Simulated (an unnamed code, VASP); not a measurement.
# ZnGeAs2: PBEsol and r²SCAN

The system is a crystal of composition ZnGeAs2. A relaxation of cell and atoms at the r²SCAN+rVV10 level (4 atoms, 6×6×4 k mesh) finished in 14 min in VASP, with 1 MPI rank on an AMD EPYC (Zen 5).

Starting cell: 4 atoms, space group P4/mmm, edges of 3.774, 3.774 and 5.147 Å, angles of 90°, 18.33 Å³ per atom. Relaxation of cell and atoms, run with VASP 6.6.1. Settings: plane waves to 550 eV with PAW (As, Ge_d, Zn); a 6×6×4 k mesh; no spin polarisation. r²SCAN+rVV10 took 14 min with 1 MPI rank on an AMD EPYC (Zen 5). Result: relaxed volume 18.52 Å³/atom, no gap.

The time of r²SCAN+rVV10 includes a first relaxation with PBE, which took 2.7 min.

Starting cell: 4 atoms, space group P4/mmm, edges of 4.074, 4.074 and 5.434 Å, angles of 90°, 22.55 Å³ per atom. Relaxation of cell and atoms, run with the unnamed code. Further output: fields on a grid. Settings: plane waves to 420 eV with PAW; a 6×6×4 k mesh; no spin polarisation. PBEsol result: relaxed volume 18.33 Å³/atom, no gap.

Each step of the r²SCAN+rVV10 run was launched with `mpirun -np 1 vasp_std > vasp.out`.

Each time is the wall time of a single run on a host shared with other jobs, which makes it rough. Results belong to these settings; their convergence is not shown here.
